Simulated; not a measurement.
# How long does CCSD(T) take for CH9NSn?

CH9NSn has 12 atoms, and is taken here as neutral and with spin multiplicity 1. A run at the CCSD(T)/def2-TZVPP level (238 basis functions) needed 2.8 min, on 4 threads of an Intel Xeon at 2.5 GHz. Every run below took under five minutes.

Neighbour distances include: Sn–N 2.18 Å, C–N 1.46 Å, Sn–H 1.70 to 1.74 Å, N–H 1.02 to 1.25 Å. No bond of normal length joins CH8NSn and H, which come within 1.09 Å. The geometry comes from a search for a transition state. Single points, computed with an electronic-structure code. Settings: core potential. Hardware for each run: 4 threads of an Intel Xeon at 2.5 GHz.

| Method | Basis | Energy (hartree) | Correlation energy (hartree) | HOMO–LUMO gap (eV) | Wall time | Notes |
| --- | --- | --- | --- | --- | --- | --- |
| LDA | def2-TZVPP (238 functions) | −311.27450 | – | – | 2.1 s |  |
| PBE-D4 | def2-TZVPP (238 functions) | −312.36739 | – | – | 3.2 s |  |
| B97M-V | def2-TZVPP (238 functions) | −312.49917 | – | – | 11 s |  |
| r²SCAN-D4 | def2-TZVPP (238 functions) | −312.52140 | – | – | 5.5 s |  |
| B3LYP-D4 | def2-TZVPP (238 functions) | −312.59734 | – | – | 4.2 s |  |
| PBE0-D4 | def2-TZVPP (238 functions) | −312.38939 | – | 5.86 | 4.6 s |  |
| ωB97M-V | def2-TZVPP (238 functions) | −312.37423 | – | – | 10 s |  |
| PBE-QIDH | def2-TZVPP (238 functions) | −312.17256 | – | – | 9.5 s | 6 frozen orbitals |
| MP2 | def2-QZVPP (466 functions) | −311.84007 | −1.02259 | – | 39 s | 6 frozen orbitals |
| RPA@PBE | def2-TZVPP (238 functions) | −312.02571 | −1.26604 | – | 9.1 s | 6 frozen orbitals |
| CCSD(T) | def2-TZVPP (238 functions) | −311.65431 | −0.84430 | – | 2.8 min | 6 frozen orbitals |

At the same numerical settings on the same kind of machine, PBE-QIDH/def2-TZVPP took about 3.0 times as long as PBE-D4/def2-TZVPP, RPA@PBE/def2-TZVPP about 2.9 times and CCSD(T)/def2-TZVPP about 53 times. No ratio to PBE-D4/def2-TZVPP is drawn for MP2/def2-QZVPP, since the runs differ in settings.

The CCSD(T)/def2-TZVPP run was launched with `dft run in.yaml --threads 4 --pin off --events-out ev --progress --plain --max-ram 9574MiB`.

Each time is the wall time of a single run on a host shared with other jobs, which makes it rough. The program was a development build of December 2026, and later builds may differ in speed. Unless noted, its times include a search for a lower state from other starts. The results hold for the settings shown, and need not be converged.
